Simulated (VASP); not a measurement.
# How long does r²SCAN take for CaPHO4?

The system is a periodic cell of composition CaPHO4. A run at the r²SCAN level (28 atoms, 3×3×3 k mesh) needed 3.3 min in VASP, on one NVIDIA H100 GPU and 1 MPI rank on an AMD EPYC 7R13 (Zen 3). Every run below took under ten minutes.

Cell: 28 atoms, space group P1, edges of 6.618, 6.890 and 6.980 Å, angles of 75.8°, 83.6° and 88.4°, 10.95 Å³ per atom. Single points with forces, stress and field gradients, computed with VASP 6.6.1. Settings: a 3×3×3 k mesh; no spin polarisation. Each run used one NVIDIA H100 GPU and 1 MPI rank on an AMD EPYC 7R13 (Zen 3).

| Method | Basis | Gap (eV) | Pressure (GPa) | Largest force (eV/Å) | Wall time |
| --- | --- | --- | --- | --- | --- |
| PBEsol | PAW (Ca_sv, H, O, P), 520 eV | 5.55 | 2.7 | 0.854 | 5.6 min |
| r²SCAN | PAW (Ca_sv, H, O, P), 580 eV | 6.28 | 0.8 | 0.111 | 3.3 min |

No cost ratio is given, since the runs differ in settings. The time of r²SCAN includes a first step with PBE, which took 91 s. A busy host probably lengthened the runs of PBEsol and r²SCAN.

Each step of the r²SCAN run was launched with `mpirun -np 1 vasp_std > vasp.out`.

Each time is the wall time of a single run on a host shared with other jobs, which makes it rough. Other jobs may have used the GPU too. Gaps are read on the k mesh, which can miss the band edges. The results hold for the settings shown, and need not be converged.
